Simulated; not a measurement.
How long does r²SCAN take for CH5OSSi?

CH5OSSi (SMILES C[OH+][SiH]=S) has 9 atoms, and is taken here with a charge of +1 and with spin multiplicity 1. A run at the r²SCAN-D4/def2-SVP level (89 basis functions) needed 4.5 s, on 1 thread of an Arm Neoverse N1. Every run below took under ten seconds.

Neighbour distances include: Si–S 1.96 Å, Si–O 1.83 Å, C–O 1.44 Å, Si–H 1.44 Å. Single points, computed with an electronic-structure code. Each run used 1 thread of an Arm Neoverse N1.

Method     Basis                    Energy (hartree)  Wall time  Notes
r²SCAN-D4  def2-SVP (89 functions)  −803.33237        4.5 s      no search from other starts
HF         STO-3G (33 functions)    −792.74461        0.30 s

No cost ratio is given, since the runs differ in settings.

The r²SCAN-D4/def2-SVP run was launched with:
    dft run input.yaml --threads 1 --pin off --max-ram 2610MiB --events-out events.jsonl --progress --plain --runs-dir runs

Each time is the wall time of a single run on a shared host, where other jobs can slow it. The program was a development build of December 2026, and later builds may differ in speed. Unless noted, its times include a search for a lower state from other starts. The results hold for the settings shown, and need not be converged.
